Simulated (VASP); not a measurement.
# How long does r²SCAN take for Cr3B4?

The system is a crystal of composition Cr3B4. A run at the r²SCAN level (7 atoms, 12×12×4 k mesh) took 2.0 min in VASP, with 8 MPI ranks on an AMD EPYC 9R45 (Zen 5). Every run below took under five minutes.

Starting cell: 7 atoms, space group P6/mmm, edges of 2.950, 2.950 and 7.889 Å, angles of 90°, 90° and 120°, 8.49 Å³ per atom. Relaxation of cell and atoms, run with VASP 6.6.1. Further output: populations. Settings: plane waves to 520 eV with PAW (B, Cr_pv); a 12×12×4 k mesh; spin-polarised. PBE took 89 s with 8 MPI ranks on an AMD EPYC 9R45 (Zen 5). Result: relaxed volume 8.50 Å³/atom, no gap, net moment 0.15 μB.

Another cell: 7 atoms, space group P6/mmm, edges of 2.962, 2.962 and 7.836 Å, angles of 90°, 90° and 120°, 8.51 Å³ per atom. Single point with forces, stress and populations, run with VASP 6.6.1. Settings: plane waves to 520 eV with PAW (B, Cr_pv); a 12×12×4 k mesh; spin-polarised. r²SCAN took 2.0 min with 8 MPI ranks on an AMD EPYC 9R45 (Zen 5). Result: no gap, pressure −2.1 GPa, largest force 0.054 eV/Å, net moment 0.98 μB.

The r²SCAN run was launched with `mpirun -np 8 vasp_std > vasp.out`.

Each time is the wall time of a single run on a shared host, where other jobs can slow it. The results hold for the settings shown, and need not be converged.
